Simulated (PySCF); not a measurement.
# C3H10AlN at 4 levels of theory: results, times and hardware

C3H10AlN (SMILES CC=[CH][AlH2-][NH3+]) has 15 atoms, and is taken here as neutral and with spin multiplicity 1. An NMR calculation at the B3LYP/pcSseg-1 level (142 basis functions) finished in 12 s in PySCF, on 1 thread of an Arm Neoverse V2. Every run below took under a minute.

Neighbour distances include: Al–N 2.07 Å, Al–C 1.98 Å, C–C 1.34 to 1.50 Å, Al–H 1.61 Å. NMR calculations, run with PySCF 2.14.0 (with in-house routines). Settings: pcSseg-1 (142 functions); density fitting.

| Method | Mean C shielding (ppm) | Mean H shielding (ppm) | HOMO–LUMO gap (eV) | Wall time | Hardware |
| --- | --- | --- | --- | --- | --- |
| OPBE | 82.8 | 28.07 | 4.75 | 16 s | 1 thread, Arm Neoverse V2 |
| PBE | 73.1 | 28.02 | 4.54 | 16 s | 1 thread, Arm Neoverse V2 |
| B3LYP | 71.2 | 28.26 | 5.94 | 12 s | 1 thread, Arm Neoverse V2 |
| PBE0 | 76.6 | 28.10 | 6.51 | 8.9 s | 1 thread, Intel Xeon 6975P-C (Granite Rapids) |

At the same numerical settings on the same kind of machine, B3LYP took about 0.74 times as long as PBE. A ratio under one can come from fewer iterations or a quieter host. No ratio to PBE is drawn for PBE0, since the runs differ in hardware.

Each time is the wall time of a single run on a host shared with other jobs, which makes it rough. The results hold for the settings shown, and need not be converged.
